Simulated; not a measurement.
# NaAg2: results and run times by method

The system is a crystal of composition NaAg2. A run at the r²SCAN level (3 atoms, 12×12×12 k mesh) finished in 71 s, on 1 thread of an Arm Neoverse N1. Every run below took under five minutes.

Cell: 3 atoms, space group P-3m1, edges of 4.905, 4.905 and 2.883 Å, angles of 90°, 90° and 120°, 20.02 Å³ per atom. Single points with forces and stress, computed with an electronic-structure code. Settings: a 12×12×12 k mesh; no spin polarisation. Each one ran with 1 thread of an Arm Neoverse N1.
- PBE (plane waves to 420 eV with PAW; also bands on a path, DOS, Bader charges and populations): 90 s; no gap, pressure 0.0 GPa, largest force 0.003 eV/Å
- r²SCAN (plane waves to 500 eV with PAW): 71 s; no gap, pressure −2.0 GPa, largest force 0.038 eV/Å

No cost ratio is given, since the runs differ in settings.

The r²SCAN run was launched with `dft run input.yaml --threads 1 --pin off --max-ram 2560MiB --backend cpu --events-out ev --progress --plain --runs-dir out`.

Each time is the wall time of a single run on a shared host, where other jobs can slow it. The times of the program are those of a development build of December 2026. The results hold for the settings shown, and need not be converged.
